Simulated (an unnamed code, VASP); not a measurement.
# The cost of calculations on Ag6Si6

The system is an interface cell of composition Ag6Si6. A relaxation of the atoms and part of the cell at the r²SCAN level (12 atoms, 9×9×2 k mesh) took 3.9 min in the unnamed code, on 8 threads of an Intel Xeon at 2.7 GHz.

Cell: 12 atoms, edges of 3.820, 3.820 and 14.567 Å, angles of 90°. Single point with forces, stress and fields on a grid, run with VASP 6.6.1. Settings: plane waves to 400 eV with PAW (Ag, Si); a 9×9×2 k mesh; no spin polarisation; LDA. Result: no gap, largest force 0.028 eV/Å.

Another structure of this composition, at the start: 12 atoms, edges of 3.849, 3.849 and 15.716 Å, angles of 90°. Relaxation of the atoms and part of the cell, run with the unnamed code. Further output: populations. Settings: plane waves to 500 eV with PAW; a 9×9×2 k mesh; no spin polarisation. r²SCAN took 3.9 min on 8 threads of an Intel Xeon at 2.7 GHz. Result: no gap.

The r²SCAN run was launched with `dft run input.yaml --threads 8 --pin off --max-ram 20480MiB --backend cpu --events-out ev --progress --plain --runs-dir out`.

Each time is the wall time of a single run on a host shared with other jobs, which makes it rough. The times of the unnamed code are those of a development build of December 2026. The results hold for the settings shown, and need not be converged.
